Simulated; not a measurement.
# The cost of calculations on Cd4TeSe3

The system is a periodic cell of composition Cd4TeSe3. A run at the HSE06 level (64 atoms, 1×1×1 shifted k mesh) needed 67 s, on one NVIDIA GB200 GPU and 8 threads of an Arm Neoverse V2. Every run below took under five minutes.

Cell: 64 atoms, space group P1, edges of 12.365 Å, angles of 90°, 29.54 Å³ per atom. Single point with forces, populations and analysis of states, computed with an electronic-structure code. Settings: plane waves to 420 eV with PAW; a 1×1×1 shifted k mesh; no spin polarisation; symmetry off. HSE06 took 67 s on one NVIDIA GB200 GPU and 8 threads of an Arm Neoverse V2. Result: gap 2.44 eV, largest force 0.024 eV/Å.

Starting cell: 64 atoms, space group P1, edges of 12.365 Å, angles of 90°, 29.54 Å³ per atom. Its atoms' positions may differ from those above. Relaxation of the atoms and part of the cell, run with an electronic-structure code. Further output: populations. Settings: plane waves to 420 eV with PAW; a 1×1×1 shifted k mesh; no spin polarisation; symmetry off. PBEsol took 6.7 s on one NVIDIA GB200 GPU and 8 threads of an Arm Neoverse V2. Result: relaxed volume 29.54 Å³/atom, gap 1.51 eV.

The HSE06 run was launched with `dft run in.yaml --threads 8 --pin off --max-ram 118750MiB --runs-dir r --events-out ev --progress --plain --backend cuda --devices 0, --max-vram 170GiB`.

Times are wall-clock times, each measured once on a host shared with other jobs, which makes it rough. Other jobs may have used the GPU too. The program was a development build of December 2026, and later builds may differ in speed. Gaps are read on the k mesh, which can miss the band edges. The results hold for the settings shown, and need not be converged.
